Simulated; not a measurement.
# How long does r²SCAN take for C5H9NO?

C5H9NO (SMILES COC=CC=CN) has 16 atoms, and is taken here as neutral and with spin multiplicity 1. A run at the r²SCAN-D4/def2-SVP level (143 basis functions) took 4.8 s, on 2 threads of an Intel Xeon at 2.5 GHz (Skylake/Cascade Lake).

Neighbour distances include: C–O 1.37 to 1.40 Å, C–N 1.38 Å, C–C 1.34 to 1.44 Å, N–H 1.01 Å. Single points, run with an electronic-structure code. Hardware for each run: 2 threads of an Intel Xeon at 2.5 GHz (Skylake/Cascade Lake).

| Method | Basis | Energy (hartree) | HOMO–LUMO gap (eV) | Wall time | Notes |
| --- | --- | --- | --- | --- | --- |
| r²SCAN-D4 | def2-SVP (143 functions) | −325.44100 | 3.68 | 4.8 s | no search from other starts |
| HF | STO-3G (44 functions) | −319.75583 | – | 0.77 s |  |

No cost ratio is given, since the runs differ in settings.

The r²SCAN-D4/def2-SVP run was launched with `dft run input.yaml --threads 2 --pin off --max-ram 5220MiB --events-out events.jsonl --progress --plain --runs-dir runs`.

Times are wall-clock times, each measured once on a host shared with other jobs, which makes it rough. The times of the program are those of a development build of December 2026. Unless noted, its times include a search for a lower state from other starts. Results belong to these settings; their convergence is not shown here.
